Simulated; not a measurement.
# The cost of calculations on C5H5F

C5H5F (SMILES C=CCC#CF) has 11 atoms, and is taken here as neutral and with spin multiplicity 1. A run at the CCSD(T)/def2-SVP level (109 basis functions) finished in 8.4 s, on 2 threads of an Intel Xeon Platinum 8375C (Ice Lake). Every run below took under ten seconds.

Neighbour distances: C–F 1.28 Å, C–C 1.21 to 1.50 Å, C–H 1.09 to 1.11 Å. Single points, computed with an electronic-structure code. Hardware for each run: 2 threads of an Intel Xeon Platinum 8375C (Ice Lake).

| Method | Basis | Energy (hartree) | Correlation energy (hartree) | Wall time | Notes |
| --- | --- | --- | --- | --- | --- |
| MP2 | def2-TZVPP (256 functions) | −292.71568 | −1.03431 | 5.7 s | 6 frozen orbitals |
| CCSD(T) | def2-SVP (109 functions) | −292.25131 | −0.90799 | 8.4 s | 6 frozen orbitals |

No cost ratio is given, since the runs differ in settings.

Another geometry was used too. Neighbour distances: C–F 1.29 Å, C–C 1.19 to 1.50 Å, C–H 1.08 to 1.10 Å. Single point, computed with an electronic-structure code. Settings: def2-SVP (109 functions); no search from other starts. r²SCAN-D4 took 2.0 s on 2 threads of an Intel Xeon Platinum 8375C (Ice Lake). Result: energy −292.86824 hartree, HOMO–LUMO gap 6.01 eV.

The CCSD(T)/def2-SVP run was launched with `dft run input.yaml --threads 2 --pin off --max-ram 5220MiB --events-out events.jsonl --progress --plain --runs-dir runs`.

Times are wall-clock times, each measured once on a shared host, where other jobs can slow it. The program was a development build of December 2026, and later builds may differ in speed. Unless noted, its times include a search for a lower state from other starts. Results belong to these settings; their convergence is not shown here.
